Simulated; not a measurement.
# How long does r²SCAN take for PbS?

The system is a crystal of composition PbS. A relaxation of the atoms at the r²SCAN level (8 atoms, 3×8×8 k mesh) took 28 min, on 1 thread of an Arm Neoverse N1.

Starting cell: 8 atoms, space group Pnma, edges of 12.028, 4.225 and 4.275 Å, angles of 90°, 27.16 Å³ per atom. Relaxations of the atoms, run with an electronic-structure code. Further output: populations and field gradients. Settings: a 3×8×8 k mesh; no spin polarisation. Each one ran with 1 thread of an Arm Neoverse N1.
- PBE (plane waves to 420 eV with PAW; also fields on a grid): 7.9 min; gap 0.45 eV
- r²SCAN (plane waves to 500 eV with PAW): 28 min; gap 0.71 eV

No ratio is drawn from the two times, since the runs differ in settings.

The r²SCAN run was launched with `dft run input.yaml --threads 1 --pin off --max-ram 3072MiB --backend cpu --events-out ev --progress --plain --runs-dir out`.

Times are wall-clock times, each measured once on a shared host, where other jobs can slow it. The times of the program are those of a development build of December 2026. Gaps are read on the k mesh, which can miss the band edges. Results belong to these settings; their convergence is not shown here.
